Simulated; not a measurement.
How long does B3LYP take for SnH4BrCl?

SnH4BrCl has 7 atoms, and is taken here as neutral and with spin multiplicity 1. A geometry optimisation at the B3LYP-D4/def2-SVP level (96 basis functions) needed 21 s, on 2 threads of an Intel Xeon Platinum 8375C (Ice Lake). Every run below took under a minute.

Neighbour distances at the start: Sn–Br 2.58 Å, Sn–H 1.71 to 1.72 Å, Cl–H 1.31 Å. No bond of normal length joins SnH3Br and HCl, which come within 2.81 Å. Geometry optimisation, computed with an electronic-structure code. Settings: def2-SVP (96 functions); core potential. B3LYP-D4 took 21 s on 2 threads of an Intel Xeon Platinum 8375C (Ice Lake). Result: energy −3250.74608 hartree, dipole 2.35 D.

Neighbour distances at the start: Sn–Br 2.57 Å, Sn–H 1.69 to 1.71 Å, Cl–H 1.33 Å. No bond of normal length joins SnH3Br and HCl, which come within 2.66 Å. Geometry optimisation, computed with an electronic-structure code. Settings: def2-SVP (96 functions); core potential. PBE0 took 22 s on 2 threads of an Arm Neoverse V1. Result: energy −3250.17028 hartree, dipole 3.02 D.

The B3LYP-D4 run was launched with:
    dft run input.yaml --threads 2 --pin off --max-ram 3072MiB --backend cpu --events-out ev --progress --plain --runs-dir out

Times are wall-clock times, each measured once on a host shared with other jobs, which makes it rough. The times of the program are those of a development build of December 2026. Unless noted, its times include a search for a lower state from other starts. The results hold for the settings shown, and need not be converged.
